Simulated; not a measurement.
# C13H15BF2N2: results and run times by method

C13H15BF2N2 has 33 atoms, and is taken here with a charge of +1 and with spin multiplicity 2. A run at the B3LYP-D4/def2-TZVP level (648 basis functions) took 6.0 s, on one NVIDIA H100 GPU and 2 threads of an AMD EPYC 7R13 (Zen 3), building on an earlier run. Every run below took under ten seconds.

Neighbour distances include: B–F 1.40 Å, C–N 1.36 to 1.40 Å, C–C 1.40 to 1.50 Å, B–N 1.57 Å. Single points, computed with an electronic-structure code. Settings: def2-TZVP (648 functions); unrestricted; no search from other starts; density fitting. Each run used one NVIDIA H100 GPU and 2 threads of an AMD EPYC 7R13 (Zen 3).
- PBE-D4 (started from an earlier run): 5.5 s; energy −837.74411 hartree
- B3LYP-D4 (started from an earlier run): 6.0 s; energy −838.78662 hartree
- PBE0-D4: 6.5 s; energy −837.79869 hartree

No ratio to PBE-D4 is drawn for B3LYP-D4 or PBE0-D4, because of different settings or a start from an earlier run.

The B3LYP-D4 run was launched with `dft run in.yaml --threads 2 --pin off --events-out ev --progress --plain --max-ram 31744MiB --backend cuda --devices 0, --max-vram 18GiB`.

Each time is the wall time of a single run on a host shared with other jobs, which makes it rough. Other jobs may have used the GPU too. The program was a development build of December 2026, and later builds may differ in speed. Results belong to these settings; their convergence is not shown here.
